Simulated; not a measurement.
BSiO at 12 levels of theory: results, times and hardware

BSiO has 3 atoms, and is taken here with a charge of +1 and with spin multiplicity 3, which need not be its ground state. A run at the CCSDT(Q)/cc-pVTZ level (94 basis functions) took 34 s, on one NVIDIA H100 GPU and 2 threads of an AMD EPYC 7R13 (Zen 3). Every run below took under a minute.

Neighbour distances: Si–O 1.68 Å, B–O 1.29 Å. Single points, computed with an electronic-structure code.

Method          Basis                       Energy (hartree)  Correlation energy (hartree)  Wall time  Hardware                                            Notes
PBE             cc-pVTZ (94 functions)      −388.94975        –                             8.0 s      1 × NVIDIA H100 + 2 threads, AMD EPYC 7R13 (Zen 3)  unrestricted
r²SCAN          cc-pVTZ (94 functions)      −389.13593        –                             11 s       1 × NVIDIA H100 + 2 threads, AMD EPYC 7R13 (Zen 3)  unrestricted
HF              cc-pVTZ (94 functions)      −388.19062        –                             2.3 s      1 thread, AMD EPYC 7R13 (Zen 3)                     unrestricted
B3LYP           cc-pVTZ (94 functions)      −389.23498        –                             8.5 s      1 × NVIDIA H100 + 2 threads, AMD EPYC 7R13 (Zen 3)  unrestricted
PBE0            cc-pVTZ (94 functions)      −388.97162        –                             13 s       1 × NVIDIA H100 + 2 threads, AMD EPYC 7R13 (Zen 3)  unrestricted
ωB97M-V         cc-pVTZ (94 functions)      −389.16565        –                             4.3 s      1 × NVIDIA H100 + 2 threads, AMD EPYC 7R13 (Zen 3)  unrestricted
B2PLYP          cc-pVTZ (94 functions)      −389.02469        –                             5.0 s      1 × NVIDIA H100 + 2 threads, AMD EPYC 7R13 (Zen 3)  7 frozen orbitals; unrestricted
MP2             cc-pVDZ (46 functions)      −389.02445        −0.29068                      2.2 s      1 thread, Arm Neoverse V2                           no frozen orbitals; restricted open-shell; scalar-relativistic
RPA@PBE         cc-pVTZ (94 functions)      −388.74814        −0.59285                      14 s       1 × NVIDIA H100 + 2 threads, AMD EPYC 7R13 (Zen 3)  7 frozen orbitals; unrestricted
SC-NEVPT2(2,6)  cc-pVDZ (46 functions)      −388.41289        –                             3.1 s      1 thread, Arm Neoverse V2                           frozen core; restricted open-shell; no search from other starts; also forces
CCSD(T)         cc-pVTZ (94 functions)      −388.56609        −0.37546                      15 s       1 × NVIDIA H100 + 2 threads, AMD EPYC 7R13 (Zen 3)  7 frozen orbitals; unrestricted
CCSD(T)         def2-QZVPP (184 functions)  −388.60267        −0.39864                      23 s       4 threads, Arm Neoverse V2                          7 frozen orbitals; unrestricted
CCSDT(Q)        cc-pVTZ (94 functions)      −388.56822        −0.37758                      34 s       1 × NVIDIA H100 + 2 threads, AMD EPYC 7R13 (Zen 3)  7 frozen orbitals; unrestricted

No ratio to PBE/cc-pVTZ is drawn for the higher levels, because of different hardware or settings or searches for a lower state. CCSDT(Q)/cc-pVTZ lies 2.13 millihartree below CCSD(T)/cc-pVTZ. A busy host probably lengthened several of these runs.

The CCSDT(Q)/cc-pVTZ run was launched with:
    dft run in.yaml --threads 2 --pin off --events-out ev --progress --plain --max-ram 24576MiB --backend cuda --devices 0, --max-vram 18GiB

Each time is the wall time of a single run on a shared host, where other jobs can slow it. Other jobs may have used the GPU too. The times of the program are those of a development build of December 2026. Unless noted, its times include a search for a lower state from other starts. Results belong to these settings; their convergence is not shown here.
